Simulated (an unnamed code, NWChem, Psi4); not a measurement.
# The cost of calculations on BSiH2Cl

BSiH2Cl (SMILES B[Si]Cl) has 5 atoms, and is taken here as neutral and with spin multiplicity 3, which need not be its ground state.

Neighbour distances: Si–Cl 2.07 Å, B–Si 1.89 Å, B–H 1.17 Å. Single points, run with the unnamed code. Settings: STO-3G (25 functions); unrestricted. Each one ran with 1 thread of an Arm Neoverse V1.

| Method | Energy (hartree) | Correlation energy (hartree) | Wall time | Notes |
| --- | --- | --- | --- | --- |
| PBE | −766.58488 | – | 2.3 s |  |
| SVWN5 | −763.97952 | – | 1.4 s |  |
| r²SCAN | −766.95067 | – | 6.6 s |  |
| HF | −765.67621 | – | 0.24 s |  |
| B3LYP | −766.99547 | – | 2.4 s |  |
| HSE06 | −766.69348 | – | 3.0 s |  |
| PBE0 | −766.70918 | – | 2.6 s |  |
| B2PLYP | −766.64059 | – | 2.9 s | 11 frozen orbitals |
| MP2 | −765.73425 | −0.05804 | 0.24 s | 11 frozen orbitals |
| RPA@PBE | −765.81238 | −0.16326 | 2.8 s | 11 frozen orbitals |
| CCSD(T) | −765.76046 | −0.08426 | 0.40 s | 11 frozen orbitals |
| CCSDT | −765.76117 | −0.08497 | 1.3 s | 11 frozen orbitals |
| CCSDT(Q) | −765.76126 | −0.08506 | 1.8 s | 11 frozen orbitals |
| CCSDTQ | −765.76128 | −0.08507 | 78 s | 11 frozen orbitals |
| full CI | −765.76128 | – | 56 s | 11 frozen orbitals |

No ratio to PBE is drawn for the higher levels, because of different settings or searches for a lower state. CCSDTQ lies 0.82 millihartree below CCSD(T).

The geometry is the same as above. Single points, computed with Psi4 1.11. Settings: unrestricted.

| Method | Basis | Energy (hartree) | Correlation energy (hartree) | Dipole (D) | Hardware | Notes |
| --- | --- | --- | --- | --- | --- | --- |
| BLYP | 6-31+G* (66 functions) | −775.62458 | – | 0.74 | 1 thread, Intel Xeon 6975P-C (Granite Rapids) |  |
| r²SCAN | def2-TZVP (117 functions) | −775.64468 | – | 0.71 | 1 thread, AMD EPYC 7571 | also forces |
| B3LYP | def2-TZVP (117 functions) | −775.75668 | – | 0.74 | 1 thread, AMD EPYC 7571 | also forces |
| B2PLYP | 6-31+G* (66 functions) | −775.33089 | – | – | 1 thread, Intel Xeon 6975P-C (Granite Rapids) | 11 frozen orbitals; density fitting for correlation |
| MP2 | pcseg-2 (126 functions) | −774.61850 | −0.35137 | – | 1 thread, Intel Xeon Platinum 8375C (Ice Lake) | 11 frozen orbitals |

No ratio to BLYP/6-31+G* is drawn for the higher levels, since the runs differ in hardware or settings.

The geometry is the same as above. Single points, run with NWChem 7.3.0. Settings: unrestricted. Each run used 1 thread of an Intel Xeon Platinum 8375C (Ice Lake).

| Method | Basis | Energy (hartree) | Dipole (D) | Notes |
| --- | --- | --- | --- | --- |
| BLYP | def2-SVP (60 functions) | −775.40112 | 0.65 | also forces |
| B3LYP | 6-31G* (57 functions) | −775.68744 | 0.85 | Cartesian functions; also forces |
| B2PLYP | 6-31+G* (66 functions) | −775.33086 | – | 11 frozen orbitals |

No ratio to BLYP/def2-SVP is drawn for B3LYP/6-31G* or B2PLYP/6-31+G*, since the runs differ in settings.

The MP2/pcseg-2 run was launched with `python calc.py`.

Times are wall-clock times, each measured once on a shared host, where other jobs can slow it. The times of the unnamed code are those of a development build of December 2026. Unless noted, its times include a search for a lower state from other starts. The results hold for the settings shown, and need not be converged.
